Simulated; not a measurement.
# Si4N: results and run times by method

The system is a crystal of composition Si4N. A run at the r²SCAN level (10 atoms, 12×12×2 k mesh) needed 22 s, on 1 thread of an Intel Xeon Platinum 8375C (Ice Lake). Every run below took under a minute.

Cell: 10 atoms, space group P-3m1, edges of 2.836, 2.836 and 21.322 Å, angles of 90°, 90° and 120°, 14.85 Å³ per atom. Single points with forces and stress, run with an electronic-structure code. Settings: no spin polarisation. Each one ran with 1 thread of an Intel Xeon Platinum 8375C (Ice Lake).

| Method | Basis | k mesh | Gap (eV) | Pressure (GPa) | Largest force (eV/Å) | Wall time |
| --- | --- | --- | --- | --- | --- | --- |
| PBE | PAW, 420 eV | 12×12×1 | none | 0.0 | 0.021 | 5.2 s |
| r²SCAN | PAW, 500 eV | 12×12×2 | none | −2.5 | 0.451 | 22 s |

No ratio is drawn from the two times, since the runs differ in settings.

The r²SCAN run was launched with `dft run input.yaml --threads 1 --pin off --max-ram 2560MiB --backend cpu --events-out ev --progress --plain --runs-dir out`.

Times are wall-clock times, each measured once on a host shared with other jobs, which makes it rough. The program was a development build of December 2026, and later builds may differ in speed. Results belong to these settings; their convergence is not shown here.
